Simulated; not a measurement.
In2Cl4F2 at 11 levels of theory: results, times and hardware

In2Cl4F2 (SMILES [F][In-]1([Cl])[Cl+][In-]([F])([Cl])[Cl+]1) has 8 atoms, and is taken here as neutral and with spin multiplicity 1. A run at the CCSD(T)/def2-TZVPP level (330 basis functions) finished in 17 s, on one NVIDIA H100 GPU and 2 threads of an AMD EPYC 7R13 (Zen 3). Every run below took under a minute.

Neighbour distances: In–Cl 2.28 to 2.49 Å, In–F 1.92 Å. Single points, computed with an electronic-structure code. Settings: core potential. Hardware for each run: one NVIDIA H100 GPU and 2 threads of an AMD EPYC 7R13 (Zen 3).

Method     Basis                       Energy (hartree)  Correlation energy (hartree)  HOMO–LUMO gap (eV)  Dipole (D)  Wall time  Notes
LDA        def2-TZVPP (330 functions)  −2413.37643       –                             4.09                –           3.7 s
revPBE-D4  def2-TZVPP (330 functions)  −2420.91305       –                             4.37                –           2.2 s
B97M-V     def2-TZVPP (330 functions)  −2420.67194       –                             4.93                –           3.5 s
r²SCAN-D4  def2-TZVPP (330 functions)  −2421.16171       –                             4.88                0.03        3.9 s      also forces
HSE06-D4   def2-TZVPP (330 functions)  −2420.38343       –                             5.84                –           4.4 s
LC-ωPBE    def2-TZVPP (330 functions)  −2420.65751       –                             11.72               –           2.7 s
PBE0-D4    def2-TZVPP (330 functions)  −2420.42468       –                             6.62                –           4.0 s
PBE-QIDH   def2-TZVPP (330 functions)  −2419.65742       –                             –                   –           3.7 s      30 frozen orbitals
MP2        def2-QZVPP (558 functions)  −2418.13805       −2.31618                      –                   –           4.5 s      30 frozen orbitals
RPA@PBE    def2-TZVPP (330 functions)  −2418.35178       −2.73003                      –                   –           3.5 s      30 frozen orbitals
CCSD(T)    def2-TZVPP (330 functions)  −2417.67051       −1.91407                      –                   –           17 s       30 frozen orbitals

No ratio to LDA/def2-TZVPP is drawn for the higher levels, because of different settings or a GPU on a shared host.

The CCSD(T)/def2-TZVPP run was launched with:
    dft run in.yaml --threads 2 --pin off --events-out ev --progress --plain --max-ram 20480MiB --backend cuda --devices 0, --max-vram 18GiB

Each time is the wall time of a single run on a host shared with other jobs, which makes it rough. Other jobs may have used the GPU too. The program was a development build of December 2026, and later builds may differ in speed. Unless noted, its times include a search for a lower state from other starts. Results belong to these settings; their convergence is not shown here.
